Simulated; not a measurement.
The cost of calculations on TaSi10N16

The system is a supercell of composition TaSi10N16 with a charge of −3 per cell. A run at the HSE06 level (27 atoms, 1×1×1 shifted k mesh) finished in 11 s, on 8 threads of an Arm Neoverse V2. Every run below took under a minute.

Cell: 27 atoms, edges of 7.663, 7.663 and 5.852 Å, angles of 90°, 90° and 120°, 11.02 Å³ per atom. Single points with forces, computed with an electronic-structure code. Settings: a 1×1×1 shifted k mesh; no spin polarisation. Each run used 8 threads of an Arm Neoverse V2.

Method  Basis                         Gap (eV)  Largest force (eV/Å)  Wall time
LDA     PAW (an earlier set), 420 eV  3.71      0.447                 1.5 s
PBEsol  PAW (an earlier set), 420 eV  3.77      0.210                 1.6 s
r²SCAN  PAW (an earlier set), 500 eV  4.26      0.478                 3.1 s
HSE06   PAW (an earlier set), 420 eV  5.23      0.554                 11 s

At the same numerical settings on the same kind of machine, HSE06 took about 7.1 times as long as LDA. No ratio to LDA is drawn for r²SCAN, since the runs differ in settings. From LDA to HSE06 the gap goes from 3.71 to 5.23 eV.

The HSE06 run was launched with:
    dft run input.yaml --threads 8 --pin off --max-ram 19783MiB --backend cpu --events-out ev --progress --plain --runs-dir out

Times are wall-clock times, each measured once on a host shared with other jobs, which makes it rough. The program was a development build of December 2026, and later builds may differ in speed. Gaps lie between the cell's highest filled and lowest empty level on the k mesh. The 1×1×1 mesh is coarse, and a denser one would cost more. Results belong to these settings; their convergence is not shown here.
